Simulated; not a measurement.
# The cost of calculations on C2H7AlFIn

C2H7AlFIn (SMILES C[CH2][In+][AlH2-][F]) has 12 atoms, and is taken here as neutral and with spin multiplicity 1. A run at the r²SCAN-D4/def2-SVP level (121 basis functions) needed 4.8 s, on 2 threads of an Intel Xeon at 2.5 GHz (Skylake/Cascade Lake). Every run below took under ten seconds.

Neighbour distances include: In–Al 2.88 Å, In–C 2.34 Å, Al–F 1.66 Å, C–C 1.53 Å. Single points, run with an electronic-structure code. Each run used 2 threads of an Intel Xeon at 2.5 GHz (Skylake/Cascade Lake).

| Method | Basis | Energy (hartree) | Wall time | Notes |
| --- | --- | --- | --- | --- |
| r²SCAN-D4 | def2-SVP (121 functions) | −612.61173 | 4.8 s | no search from other starts; core potential |
| HF | STO-3G (58 functions) | −6098.81119 | 2.1 s |  |

No ratio is drawn from the two times, since the runs differ in settings.

The r²SCAN-D4/def2-SVP run was launched with `dft run input.yaml --threads 2 --pin off --max-ram 4350MiB --events-out events.jsonl --progress --plain --runs-dir runs`.

Each time is the wall time of a single run on a shared host, where other jobs can slow it. The program was a development build of December 2026, and later builds may differ in speed. Unless noted, its times include a search for a lower state from other starts. Results belong to these settings; their convergence is not shown here.
